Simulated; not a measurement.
# Cd32O32F: results and run times by method

The system is a supercell of composition Cd32O32F. A run at the HSE06 level (65 atoms, 1×1×1 shifted k mesh) needed 66 s, on one NVIDIA GB300 GPU and 8 threads of an Arm Neoverse V2.

Cell: 65 atoms, edges of 9.381 Å, angles of 90°, 12.70 Å³ per atom. Single point with forces, populations and analysis of states, run with an electronic-structure code. Settings: plane waves to 420 eV with PAW; a 1×1×1 shifted k mesh; spin-polarised; symmetry off. HSE06 took 66 s on one NVIDIA GB300 GPU and 8 threads of an Arm Neoverse V2. Result: gap 1.25 eV, largest force 0.898 eV/Å, net moment 1.00 μB.

The forces show that the atoms are well away from equilibrium.

Starting cell: 65 atoms, edges of 9.381 Å, angles of 90°, 12.70 Å³ per atom. Its atoms' positions may differ from those above. Relaxation of the atoms, run with an electronic-structure code. Further output: populations. Settings: plane waves to 420 eV with PAW; a 1×1×1 shifted k mesh; spin-polarised; symmetry off. PBEsol took 20 s on one NVIDIA GB300 GPU and 8 threads of an Arm Neoverse V2. Result: gap 0.18 eV, net moment 1.00 μB.

The HSE06 run was launched with `dft run in.yaml --threads 8 --pin off --max-ram 118750MiB --runs-dir r --events-out ev --progress --plain --backend cuda --devices 0,`.

Each time is the wall time of a single run on a shared host, where other jobs can slow it. Other jobs may have used the GPU too. The program was a development build of December 2026, and later builds may differ in speed. With spin, its times can include a search for a lower state. Gaps lie between the cell's highest filled and lowest empty level on the k mesh. The results hold for the settings shown, and need not be converged.
